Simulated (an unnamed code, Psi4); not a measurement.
# Timings for WO2ClF: CCSD(T) and more

WO2ClF (SMILES [O]=[W](=[O])([F])[Cl]) has 5 atoms, and is taken here as neutral and with spin multiplicity 1. A run at the CCSD(T)/def2-TZVPP level (191 basis functions) took 34 s in the unnamed code, on 4 threads of an Arm Neoverse V2.

Neighbour distances: W–Cl 2.25 Å, W–F 1.85 Å, W–O 1.69 Å. Single points, run with the unnamed code. Settings: core potential. Hardware for each run: 4 threads of an Arm Neoverse V2.

| Method | Basis | Energy (hartree) | Correlation energy (hartree) | HOMO–LUMO gap (eV) | Dipole (D) | Wall time | Notes |
| --- | --- | --- | --- | --- | --- | --- | --- |
| BLYP-D4 | def2-TZVPP (191 functions) | −777.95039 | – | 4.42 | – | 1.5 s |  |
| revPBE-D4 | def2-TZVPP (191 functions) | −777.88854 | – | 4.47 | – | 1.4 s |  |
| B97M-V | def2-TZVPP (191 functions) | −777.75500 | – | 5.00 | – | 6.5 s |  |
| r²SCAN-D4 | def2-TZVPP (191 functions) | −777.86249 | – | 4.89 | 1.81 | 4.1 s | also forces |
| HSE06-D4 | def2-TZVPP (191 functions) | −777.51588 | – | 6.03 | – | 2.3 s |  |
| PBE0-D4 | def2-TZVPP (191 functions) | −777.53411 | – | 6.81 | – | 2.1 s |  |
| r²SCANh-D4 | def2-TZVPP (191 functions) | −777.80994 | – | 5.78 | – | 4.1 s |  |
| PBE-QIDH | def2-TZVPP (191 functions) | −777.31814 | – | – | – | 4.1 s | 8 frozen orbitals |
| MP2 | def2-QZVPP (322 functions) | −776.95737 | −1.57165 | – | – | 8.5 s | 8 frozen orbitals |
| RPA@PBE | def2-TZVPP (191 functions) | −777.29955 | −2.03243 | – | – | 4.4 s | 8 frozen orbitals |
| CCSD(T) | def2-TZVPP (191 functions) | −776.80558 | −1.44520 | – | – | 34 s | 8 frozen orbitals |

On like hardware and at like settings, PBE-QIDH/def2-TZVPP took about 2.7 times as long as BLYP-D4/def2-TZVPP, RPA@PBE/def2-TZVPP about 2.9 times and CCSD(T)/def2-TZVPP about 23 times. No ratio to BLYP-D4/def2-TZVPP is drawn for r²SCAN-D4/def2-TZVPP or MP2/def2-QZVPP, since the runs differ in settings.

Neighbour distances: W–Cl 2.25 Å, W–F 1.85 Å, W–O 1.69 Å. Single points, run with Psi4 1.11. Settings: density fitting; core potential. Hardware for each run: 2 threads of an AMD EPYC 9R45 (Zen 5).

| Method | Basis | Energy (hartree) | Correlation energy (hartree) | HOMO–LUMO gap (eV) | Dipole (D) | Notes |
| --- | --- | --- | --- | --- | --- | --- |
| PBE-D4 | def2-TZVPP (191 functions) | −777.58681 | – | 4.46 | 1.76 |  |
| r²SCAN-D4 | def2-TZVPP (191 functions) | −777.86262 | – | 4.90 | 1.82 |  |
| ωB97M-V | def2-TZVPP (191 functions) | −777.76668 | – | 11.31 | 1.90 |  |
| MP2 | def2-QZVPP (322 functions) | −776.95653 | −1.57090 | – | – | 8 frozen orbitals; density fitting for correlation |
| CCSD(T) | def2-TZVPP (191 functions) | −776.80646 | −1.44615 | – | – | 8 frozen orbitals; density fitting for correlation |

No ratio to PBE-D4/def2-TZVPP is drawn for the higher levels, since the runs differ in settings.

The CCSD(T)/def2-TZVPP (unnamed code) run was launched with `dft run in.yaml --threads 4 --pin off --events-out ev --progress --plain --max-ram 10444MiB`.

Times are wall-clock times, each measured once on a shared host, where other jobs can slow it. The times of the unnamed code are those of a development build of December 2026. Unless noted, its times include a search for a lower state from other starts. Results belong to these settings; their convergence is not shown here.
